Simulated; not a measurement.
# The cost of calculations on C10H10CoI2N2

C10H10CoI2N2 has 25 atoms, and is taken here as neutral and with spin multiplicity 4, which need not be its ground state. A run at the RPA@PBE/def2-SVP level (301 basis functions) needed 16 s, on one NVIDIA H100 GPU and 2 threads of an AMD EPYC 7R13 (Zen 3), building on an earlier run. Every run below took under a minute.

Neighbour distances include: Co–I 2.55 Å, Co–N 2.03 Å, C–N 1.35 Å, C–C 1.39 to 1.40 Å. Single points, computed with an electronic-structure code. Settings: unrestricted; no search from other starts; core potential; started from an earlier run. Each run used one NVIDIA H100 GPU and 2 threads of an AMD EPYC 7R13 (Zen 3).

| Method | Basis | Energy (hartree) | Correlation energy (hartree) | Wall time | Notes |
| --- | --- | --- | --- | --- | --- |
| PBE-D4 | def2-TZVP (577 functions) | −2474.28125 | – | 10 s | density fitting |
| B97M-V | def2-TZVP (577 functions) | −2474.81114 | – | 18 s | density fitting |
| r²SCAN-D4 | def2-TZVP (577 functions) | −2475.08663 | – | 14 s | density fitting |
| BHLYP-D4 | def2-TZVP (577 functions) | −2474.73774 | – | 15 s | density fitting |
| PBE0-D4 | def2-TZVP (577 functions) | −2474.36717 | – | 13 s | density fitting |
| ωB97M-V | def2-TZVP (577 functions) | −2474.83315 | – | 21 s | density fitting |
| MP2 | def2-SVP (301 functions) | −2469.86321 | −2.09687 | 13 s | 25 frozen orbitals |
| RPA@PBE | def2-SVP (301 functions) | −2470.95779 | −3.45211 | 16 s | 25 frozen orbitals |

No ratio to PBE-D4/def2-TZVP is drawn for the higher levels, because of different settings or a start from an earlier run. ⟨S²⟩ of the unrestricted determinant reaches 4.56, against 3.75 for a pure spin state.

The RPA@PBE/def2-SVP run was launched with `dft run in.yaml --threads 2 --pin off --events-out ev --progress --plain --max-ram 32768MiB --backend cuda --devices 0, --max-vram 18GiB`.

Each time is the wall time of a single run on a host shared with other jobs, which makes it rough. Other jobs may have used the GPU too. The times of the program are those of a development build of December 2026. The results hold for the settings shown, and need not be converged.
